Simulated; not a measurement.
# CH9GeSSi: results and run times by method

CH9GeSSi (SMILES C[SiH2][SH+][GeH3]) has 13 atoms, and is taken here with a charge of +1 and with spin multiplicity 3, which need not be its ground state. A run at the PBE0/def2-SVPD level (181 basis functions) finished in 26 s, on 2 threads of an Intel Xeon Platinum 8259CL (Cascade Lake). Every run below took under a minute.

Neighbour distances include: Ge–S 2.38 Å, Si–S 2.30 Å, Si–C 1.86 Å, Ge–H 1.53 Å. Single point, computed with an electronic-structure code. Settings: def2-SVPD (181 functions); unrestricted. PBE0 took 26 s on 2 threads of an Intel Xeon Platinum 8259CL (Cascade Lake). Result: energy −2806.67302 hartree.

Another geometry was used too. Neighbour distances include: Ge–S 2.30 Å, Si–S 2.36 Å, Si–C 1.88 Å, Ge–H 1.49 to 1.50 Å. Single point, run with an electronic-structure code. Settings: def2-SVP (127 functions); unrestricted; no search from other starts. r²SCAN-D4 took 6.0 s on 2 threads of an Intel Xeon Platinum 8259CL (Cascade Lake). Result: energy −2807.14849 hartree.

The PBE0/def2-SVPD run was launched with `dft run input.yaml --threads 2 --pin off --max-ram 4350MiB --events-out events.jsonl --progress --plain --runs-dir runs`.

Times are wall-clock times, each measured once on a host shared with other jobs, which makes it rough. The times of the program are those of a development build of December 2026. Unless noted, its times include a search for a lower state from other starts. The results hold for the settings shown, and need not be converged.
